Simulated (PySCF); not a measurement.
# How long does ωB97X take for C2H6Gd?

C2H6Gd has 9 atoms, and is taken here as neutral and with spin multiplicity 1. A run at the ωB97X level (89 basis functions) needed 5.2 s in PySCF, on 2 threads of an Arm Neoverse V2, building on an earlier run. Every run below took under ten seconds.

Neighbour distances: Gd–C 2.53 Å, C–H 1.11 Å. Single points with forces, computed with PySCF 2.14.0. Settings: Gd lcecp-0-SVP with ECP54, C def2-SVP, H def2-SVP (89 functions); density fitting; 8 f electrons in the core, outside the multiplicity; started from an earlier run. Each run used 2 threads of an Arm Neoverse V2.

| Method | Energy (hartree) | HOMO–LUMO gap (eV) | Dipole (D) | Wall time |
| --- | --- | --- | --- | --- |
| BP86 | −109.65644 | 1.99 | 5.39 | 4.4 s |
| ωB97X | −109.58262 | 7.23 | 6.81 | 5.2 s |

No cost ratio is given, because of a start from an earlier run.

The ωB97X run was launched with `OMP_NUM_THREADS=2 python run.py`.

Each time is the wall time of a single run on a shared host, where other jobs can slow it. Results belong to these settings; their convergence is not shown here.
